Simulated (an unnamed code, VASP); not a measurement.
The cost of calculations on TaCo2Zn

The system is a crystal of composition TaCo2Zn. A relaxation of cell and atoms at the r²SCAN level (4 atoms, 14×14×14 k mesh) finished in 4.3 min in the unnamed code, on 1 thread of an Arm Neoverse V2.

Starting cell: 4 atoms, space group Fm-3m, edges of 4.185 Å, angles of 60°, 12.96 Å³ per atom. Relaxation of cell and atoms, computed with the unnamed code. Further output: populations. Settings: plane waves to 500 eV with PAW; a 14×14×14 k mesh; spin-polarised. r²SCAN took 4.3 min on 1 thread of an Arm Neoverse V2. Result: relaxed volume 12.66 Å³/atom, no gap, net moment 1.06 μB.

The cell is the same as at the start above. Single point with populations and fields on a grid, run with VASP 6.6.1. Settings: plane waves to 600 eV with PAW (Co, Ta_pv, Zn); a 6×6×6 k mesh; spin-polarised; PBE. Result: no gap, pressure −0.1 GPa, net moment 0.99 μB.

The r²SCAN run was launched with:
    dft run input.yaml --threads 1 --pin off --max-ram 2560MiB --backend cpu --events-out ev --progress --plain --runs-dir out

Each time is the wall time of a single run on a shared host, where other jobs can slow it. The times of the unnamed code are those of a development build of December 2026. With spin, its times can include a search for a lower state. Some runs may not have reached the lowest state. Results belong to these settings; their convergence is not shown here.
